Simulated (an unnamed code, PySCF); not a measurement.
# What LDA and CCSD(T) cost for C6H4

C6H4 (SMILES c1ccccc#1) has 10 atoms, and is taken here as neutral and with spin multiplicity 1. A run at the CCSD(T)/def2-TZVPP level (242 basis functions) finished in 2.1 min in the unnamed code, on 4 threads of an Arm Neoverse V1.

Neighbour distances: C–C 1.24 to 1.40 Å, C–H 1.08 to 1.09 Å. Single points, computed with the unnamed code. Each run used 4 threads of an Arm Neoverse V1.

| Method | Basis | Energy (hartree) | Correlation energy (hartree) | HOMO–LUMO gap (eV) | Dipole (D) | Wall time | Notes |
| --- | --- | --- | --- | --- | --- | --- | --- |
| LDA | def2-TZVPP (242 functions) | −228.86878 | – | 3.51 | – | 1.2 s |  |
| revPBE-D4 | def2-TZVPP (242 functions) | −230.97165 | – | 3.51 | – | 2.1 s |  |
| B97M-V | def2-TZVPP (242 functions) | −231.00932 | – | 3.85 | – | 8.0 s |  |
| r²SCAN-D4 | def2-TZVPP (242 functions) | −230.86167 | – | 3.80 | 1.74 | 4.7 s | also forces |
| HSE06-D4 | def2-TZVPP (242 functions) | −230.70513 | – | 4.86 | – | 2.7 s |  |
| PBE0-D4 | def2-TZVPP (242 functions) | −230.71853 | – | 5.64 | – | 2.5 s |  |
| r²SCANh-D4 | def2-TZVPP (242 functions) | −230.84791 | – | 4.61 | – | 4.4 s |  |
| B2PLYP | def2-TZVPP (242 functions) | −230.79529 | – | – | – | 5.5 s | 6 frozen orbitals |
| MP2 | def2-QZVPP (462 functions) | −230.48355 | −1.00405 | – | – | 26 s | 6 frozen orbitals |
| RPA@PBE | def2-TZVPP (242 functions) | −230.88918 | −1.46870 | – | – | 5.5 s | 6 frozen orbitals |
| CCSD(T) | def2-TZVPP (242 functions) | −230.48134 | −1.01122 | – | – | 2.1 min | 6 frozen orbitals |

At the same numerical settings on the same kind of machine, B2PLYP/def2-TZVPP took about 4.6 times as long as LDA/def2-TZVPP, RPA@PBE/def2-TZVPP about 4.6 times and CCSD(T)/def2-TZVPP about 100 times. No ratio to LDA/def2-TZVPP is drawn for r²SCAN-D4/def2-TZVPP or MP2/def2-QZVPP, since the runs differ in settings.

Neighbour distances: C–C 1.24 to 1.40 Å, C–H 1.08 to 1.09 Å. Single points, run with PySCF 2.14.0. Hardware for each run: 1 thread of an Intel Xeon at 2.7 GHz.

| Method | Basis | Energy (hartree) | Correlation energy (hartree) | HOMO–LUMO gap (eV) | Dipole (D) | Notes |
| --- | --- | --- | --- | --- | --- | --- |
| SVWN5 | def2-SVP (104 functions) | −228.62489 | – | 3.59 | 1.59 |  |
| HF | def2-SVP (104 functions) | −229.21748 | – | 11.71 | 1.74 | also forces |
| B3LYP | def2-SVP (104 functions) | −230.74517 | – | 5.31 | 1.53 | also forces |
| CCSD | 6-31G (62 functions) | −229.87519 | −0.57190 | – | – | 6 frozen orbitals |

The CCSD(T)/def2-TZVPP run was launched with `dft run in.yaml --threads 4 --pin off --events-out ev --progress --plain --max-ram 10444MiB`.

Times are wall-clock times, each measured once on a host shared with other jobs, which makes it rough. The unnamed code was a development build of December 2026, and later builds may differ in speed. Unless noted, its times include a search for a lower state from other starts. Results belong to these settings; their convergence is not shown here.
